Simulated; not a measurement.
Timings for C2HBeF: r²SCAN, CCSD(T) and more

C2HBeF (SMILES C#[C][Be][F]) has 5 atoms, and is taken here as neutral and with spin multiplicity 1. A run at the CCSD(T)/def2-TZVPP level (126 basis functions) needed 8.1 s, on 1 thread of an Arm Neoverse V1. Every run below took under ten seconds.

Neighbour distances: Be–F 1.38 Å, C–C 1.22 Å, Be–C 1.62 Å, C–H 1.08 Å. Single points, computed with an electronic-structure code. Each run used 1 thread of an Arm Neoverse V1.

Method   Basis                       Energy (hartree)  Correlation energy (hartree)  HOMO–LUMO gap (eV)  Dipole (D)  Wall time  Notes
PBE0     def2-TZVPD (145 functions)  −191.28369        –                             7.70                1.71        3.9 s      also forces
CCSD(T)  def2-TZVPP (126 functions)  −191.16057        −0.65280                      –                   –           8.1 s      3 frozen orbitals

No ratio is drawn from the two times, since the runs differ in settings.

Another geometry was used too. Neighbour distances: Be–F 1.38 Å, C–C 1.21 Å, Be–C 1.65 Å, C–H 1.05 Å. Single point, computed with an electronic-structure code. Settings: def2-SVP (56 functions); no search from other starts. r²SCAN-D4 took 2.2 s on 1 thread of an Arm Neoverse V1. Result: energy −191.17164 hartree.

The CCSD(T)/def2-TZVPP run was launched with:
    dft run input.yaml --threads 1 --pin off --max-ram 2610MiB --events-out events.jsonl --progress --plain --runs-dir runs

Each time is the wall time of a single run on a shared host, where other jobs can slow it. The times of the program are those of a development build of December 2026. Unless noted, its times include a search for a lower state from other starts. The results hold for the settings shown, and need not be converged.
